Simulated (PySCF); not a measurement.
# What mPW1PW91 and PBE0 cost for C6H8N2OSi

C6H8N2OSi (SMILES C#C[SiH](OC)n1ccnc1) has 18 atoms, and is taken here as neutral and with spin multiplicity 1. An NMR calculation at the PBE0/pcSseg-1 level (217 basis functions) finished in 70 s in PySCF, on 1 thread of an Intel Xeon at 2.7 GHz. Every run below took under five minutes.

Neighbour distances include: Si–O 1.64 Å, Si–N 1.76 Å, Si–C 1.83 Å, C–O 1.40 Å. NMR calculations, run with PySCF 2.14.0 (with in-house routines). Settings: pcSseg-1 (217 functions); density fitting. Hardware for each run: 1 thread of an Intel Xeon at 2.7 GHz.

| Method | Mean C shielding (ppm) | Mean H shielding (ppm) | HOMO–LUMO gap (eV) | Wall time | Notes |
| --- | --- | --- | --- | --- | --- |
| PBE0 | 75.8 | 25.93 | 6.29 | 70 s | continuum solvent, tetrahydrofuran |
| mPW1PW91 | 75.9 | 26.21 | 5.97 | 66 s |  |

No cost ratio is given, since the runs differ in settings.

Times are wall-clock times, each measured once on a host shared with other jobs, which makes it rough. The results hold for the settings shown, and need not be converged.
